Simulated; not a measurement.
# The cost of calculations on CH6BNaSe

CH6BNaSe has 10 atoms, and is taken here as neutral and with spin multiplicity 1. A run at the r²SCAN-D4/def2-SVP level (105 basis functions) took 1.8 s, on 2 threads of an Arm Neoverse V2. Every run below took under ten seconds.

Neighbour distances include: B–Se 1.88 Å, B–C 1.58 Å, Se–H 1.44 Å, Na–H 1.58 Å. No bond of normal length joins CH5BSe and NaH, which come within 1.83 Å. Single points, run with an electronic-structure code. Each one ran with 2 threads of an Arm Neoverse V2.
- r²SCAN-D4 (def2-SVP, 105 functions; no search from other starts): 1.8 s; energy −2629.89466 hartree
- HF (STO-3G, 43 functions): 0.16 s; energy −2598.59657 hartree

No ratio is drawn from the two times, since the runs differ in settings.

The r²SCAN-D4/def2-SVP run was launched with `dft run input.yaml --threads 2 --pin off --max-ram 4350MiB --events-out events.jsonl --progress --plain --runs-dir runs`.

Times are wall-clock times, each measured once on a shared host, where other jobs can slow it. The program was a development build of December 2026, and later builds may differ in speed. Unless noted, its times include a search for a lower state from other starts. Results belong to these settings; their convergence is not shown here.
